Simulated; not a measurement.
What PBE and CCSDT(Q) cost for GaAlHCl

GaAlHCl has 4 atoms, and is taken here as neutral and with spin multiplicity 1. A run at the CCSDT(Q)/cc-pVDZ level (68 basis functions) took 21 s, on 1 thread of an Arm Neoverse V1. Every run below took under a minute.

Neighbour distances: Ga–Al 2.65 Å, Al–Cl 2.13 Å, Ga–H 1.88 Å, Al–H 1.90 Å. Single points, computed with an electronic-structure code. Settings: cc-pVDZ (68 functions). Each run used 1 thread of an Arm Neoverse V1.

Method          Energy (hartree)  Correlation energy (hartree)  Wall time  Notes
PBE             −2627.47427       –                             6.5 s      unrestricted
B97M-V          −2627.54520       –                             15 s       unrestricted
r²SCAN          −2628.01375       –                             19 s       unrestricted
HF              −2625.25308       –                             7.5 s      unrestricted
B3LYP           −2628.17922       –                             5.5 s      unrestricted
PBE0            −2627.57119       –                             6.5 s      unrestricted
ωB97M-V         −2627.94935       –                             20 s       unrestricted
B2PLYP          −2627.40572       –                             8.5 s      24 frozen orbitals; unrestricted
RPA@PBE         −2625.65916       −0.44059                      10 s       24 frozen orbitals; unrestricted
SC-NEVPT2(8,8)  −2625.50293       –                             24 s       frozen core
CCSD(T)         −2625.54235       −0.28942                      2.3 s      24 frozen orbitals
CCSDT(Q)        −2625.54432       −0.29140                      21 s       24 frozen orbitals

At the same numerical settings on the same kind of machine, CCSD(T) took about 0.10 times as long as SC-NEVPT2(8,8), and CCSDT(Q) about 0.88 times. A ratio under one can come from fewer iterations or a quieter host. CCSDT(Q) lies 1.97 millihartree below CCSD(T).

Another geometry was used too. Neighbour distances: Ga–Al 2.65 Å, Al–Cl 2.12 Å, Ga–H 1.86 Å, Al–H 1.83 Å. The geometry need not be a minimum. Single points, computed with an electronic-structure code. Settings: cc-pVDZ (68 functions); unrestricted. Hardware for each run: 1 thread of an Arm Neoverse V1.

Method  Energy (hartree)  Correlation energy (hartree)  Wall time  Notes
PBE     −2627.47327       –                             4.4 s
MP2     −2625.49147       −0.23883                      6.5 s      24 frozen orbitals

No cost ratio is given, because of searches for a lower state. ⟨S²⟩ of the unrestricted determinant reaches 0.16, against 0.00 for a pure spin state.

The CCSDT(Q) run was launched with:
    dft run in.yaml --threads 1 --pin off --events-out ev --progress --plain --max-ram 2393MiB

Times are wall-clock times, each measured once on a shared host, where other jobs can slow it. The program was a development build of December 2026, and later builds may differ in speed. Unless noted, its times include a search for a lower state from other starts. The results hold for the settings shown, and need not be converged.
